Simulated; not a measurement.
# How long does PBE0 take for Ag6B?

Ag6B has 7 atoms, and is taken here with a charge of +1 and with spin multiplicity 1. A run at the PBE0-D4/def2-TZVP level (271 basis functions) finished in 10 s, on 4 threads of an Intel Xeon 6975P-C (Granite Rapids). Every run below took under a minute.

Neighbour distances: Ag–Ag 2.81 to 2.95 Å, Ag–B 2.20 to 2.21 Å. Single points, run with an electronic-structure code. Settings: def2-TZVP (271 functions); no search from other starts; core potential. Hardware for each run: 4 threads of an Intel Xeon 6975P-C (Granite Rapids).

| Method | Energy (hartree) | HOMO–LUMO gap (eV) | Wall time | Notes |
| --- | --- | --- | --- | --- |
| PBE-D4 | −906.80968 | 1.98 | 4.6 s | started from an earlier run |
| PBE0-D4 | −906.67776 | 3.38 | 10 s |  |
| r²SCANh-D4 | −906.92664 | 2.72 | 14 s | started from an earlier run |

No ratio to PBE-D4 is drawn for PBE0-D4 or r²SCANh-D4, because of different settings or a start from an earlier run.

The PBE0-D4 run was launched with `dft run in.yaml --threads 4 --pin off --events-out ev --progress --plain --max-ram 8704MiB`.

Times are wall-clock times, each measured once on a host shared with other jobs, which makes it rough. The program was a development build of December 2026, and later builds may differ in speed. Results belong to these settings; their convergence is not shown here.
